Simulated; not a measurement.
# Timings for Ti6: PBE, RPA@PBE and more

Ti6 has 6 atoms, and is taken here with a charge of −1 and with spin multiplicity 2. A run at the RPA@PBE/def2-TZVPD level (288 basis functions) needed 68 s, on 4 threads of an Arm Neoverse V1, building on an earlier run. Every run below took under ten minutes.

Neighbour distances: Ti–Ti 2.44 to 2.97 Å. Single points, run with an electronic-structure code. Settings: unrestricted; started from an earlier run. Each run used 4 threads of an Arm Neoverse V1.

| Method | Basis | Energy (hartree) | Correlation energy (hartree) | Wall time | Notes |
| --- | --- | --- | --- | --- | --- |
| BLYP-D4 | def2-SVP (186 functions) | −5096.14543 | – | 34 s | no search from other starts |
| PBE-D4 | def2-SVP (186 functions) | −5094.68664 | – | 5.9 min |  |
| r²SCAN-D4 | def2-SVP (186 functions) | −5095.76348 | – | 79 s | no search from other starts |
| HF | def2-SVP (186 functions) | −5089.45703 | – | 3.9 min | no search from other starts |
| PBE0-D4 | def2-SVP (186 functions) | −5094.64100 | – | 89 s | no search from other starts |
| RPA@PBE | def2-TZVPD (288 functions) | −5093.23495 | −3.83585 | 68 s | 30 frozen orbitals; no search from other starts |

No ratio to PBE-D4/def2-SVP is drawn for r²SCAN-D4/def2-SVP, PBE0-D4/def2-SVP or RPA@PBE/def2-TZVPD, since the runs differ in settings. The highest filled level lies above zero in at least one run, where the extra charge is then held only by the finite basis. ⟨S²⟩ of the unrestricted determinant reaches 8.66, against 0.75 for a pure spin state.

The RPA@PBE/def2-TZVPD run was launched with `dft run in.yaml --threads 4 --pin off --events-out ev --progress --plain --max-ram 4787MiB`.

Each time is the wall time of a single run on a shared host, where other jobs can slow it. The times of the program are those of a development build of December 2026. Unless noted, its times include a search for a lower state from other starts. Results belong to these settings; their convergence is not shown here.
